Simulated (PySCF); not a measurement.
# What PBE and CCSD(T) cost for AlBH2O3Cl2

AlBH2O3Cl2 has 9 atoms, and is taken here as neutral and with spin multiplicity 1. A run at the CCSD(T)/def2-SVP level (120 basis functions) needed 77 s in PySCF, on 4 threads of an Arm Neoverse V2.

Neighbour distances include: Al–Cl 2.57 Å, B–Cl 1.74 to 1.84 Å, Al–O 1.68 to 1.77 Å, Al–B 2.50 Å. Single points, run with PySCF 2.14.0. Settings: density fitting. Each run used 4 threads of an Arm Neoverse V2.

| Method | Basis | Energy (hartree) | Correlation energy (hartree) | HOMO–LUMO gap (eV) | Dipole (D) | Wall time | Notes |
| --- | --- | --- | --- | --- | --- | --- | --- |
| PBE-D4 | def2-TZVPP (278 functions) | −1414.24970 | – | 5.87 | 1.38 | 20 s |  |
| SVWN5 | def2-TZVPP (278 functions) | −1409.16305 | – | 5.80 | 1.44 | 14 s |  |
| r²SCAN-D4 | def2-TZVPP (278 functions) | −1414.82843 | – | 6.58 | 1.41 | 42 s |  |
| B3LYP-D4 | def2-TZVPP (278 functions) | −1415.09776 | – | 8.09 | 1.44 | 19 s |  |
| PBE0-D4 | def2-TZVPP (278 functions) | −1414.34704 | – | 8.57 | 1.44 | 18 s |  |
| ωB97M-V | def2-TZVPP (278 functions) | −1414.91074 | – | 12.88 | 1.45 | 67 s |  |
| PBE-QIDH | def2-TZVPP (278 functions) | −1414.05813 | – | – | – | 19 s | 19 frozen orbitals |
| MP2 | def2-TZVPP (278 functions) | −1413.09290 | −1.25875 | – | – | 6.3 s | 19 frozen orbitals |
| CCSD(T) | def2-SVP (120 functions) | −1412.14001 | −1.02146 | – | – | 77 s | 19 frozen orbitals |

At the same numerical settings on the same kind of machine, ωB97M-V/def2-TZVPP took about 3.4 times as long as PBE-D4/def2-TZVPP, PBE-QIDH/def2-TZVPP about as long and MP2/def2-TZVPP about 0.32 times. A ratio under one can come from fewer iterations or a quieter host. No ratio to PBE-D4/def2-TZVPP is drawn for CCSD(T)/def2-SVP, since the runs differ in settings.

The CCSD(T)/def2-SVP run was launched with `python input.py`.

Times are wall-clock times, each measured once on a host shared with other jobs, which makes it rough. The results hold for the settings shown, and need not be converged.
